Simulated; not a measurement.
BNH5SOF: results and run times by method

BNH5SOF has 10 atoms, and is taken here as neutral and with spin multiplicity 1. A geometry optimisation at the B3LYP/6-31G* level (89 basis functions) took 1.9 min, on 2 threads of an Arm Neoverse V1. Every run below took under five minutes.

Neighbour distances at the start include: B–F 1.34 Å, B–O 1.36 Å, B–N 1.49 Å, S–H 1.35 to 1.38 Å. No bond of normal length joins BNH3OF and H2S, which come within 2.26 Å. Geometry optimisation, computed with an electronic-structure code. Settings: 6-31G* (89 functions). B3LYP took 1.9 min on 2 threads of an Arm Neoverse V1. Result: energy −656.01224 hartree, dipole 3.15 D.

Neighbour distances at the start include: B–F 1.35 Å, B–O 1.37 Å, B–N 1.42 Å, S–H 1.37 to 1.38 Å. No bond of normal length joins BNH3OF and H2S, which come within 2.12 Å. Geometry optimisation, computed with an electronic-structure code. Settings: def2-SVP (99 functions). PBE took 30 s on 2 threads of an Arm Neoverse V1. Result: energy −655.25059 hartree, dipole 2.03 D.

The B3LYP/6-31G* run was launched with:
    dft run input.yaml --threads 2 --pin off --max-ram 3072MiB --backend cpu --events-out ev --progress --plain --runs-dir out

Times are wall-clock times, each measured once on a host shared with other jobs, which makes it rough. The program was a development build of December 2026, and later builds may differ in speed. Unless noted, its times include a search for a lower state from other starts. The results hold for the settings shown, and need not be converged.
